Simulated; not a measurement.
# What HF and r²SCAN cost for C2H3ClFIn

C2H3ClFIn has 8 atoms, and is taken here as neutral and with spin multiplicity 1. A run at the r²SCAN-D4/def2-SVP level (101 basis functions) took 1.0 s, on 2 threads of an Intel Xeon 6975P-C (Granite Rapids). Every run below took under ten seconds.

Neighbour distances include: In–Cl 2.95 Å, In–F 2.07 Å, C–Cl 1.71 Å, C–C 1.31 Å. Single points, run with an electronic-structure code. Hardware for each run: 2 threads of an Intel Xeon 6975P-C (Granite Rapids).

| Method | Basis | Energy (hartree) | HOMO–LUMO gap (eV) | Wall time | Notes |
| --- | --- | --- | --- | --- | --- |
| r²SCAN-D4 | def2-SVP (101 functions) | −827.88445 | 4.34 | 1.0 s | no search from other starts; core potential |
| HF | STO-3G (54 functions) | −6311.94321 | – | 0.36 s |  |

No cost ratio is given, since the runs differ in settings.

The r²SCAN-D4/def2-SVP run was launched with `dft run input.yaml --threads 2 --pin off --max-ram 4350MiB --events-out events.jsonl --progress --plain --runs-dir runs`.

Each time is the wall time of a single run on a host shared with other jobs, which makes it rough. The times of the program are those of a development build of December 2026. Unless noted, its times include a search for a lower state from other starts. The results hold for the settings shown, and need not be converged.
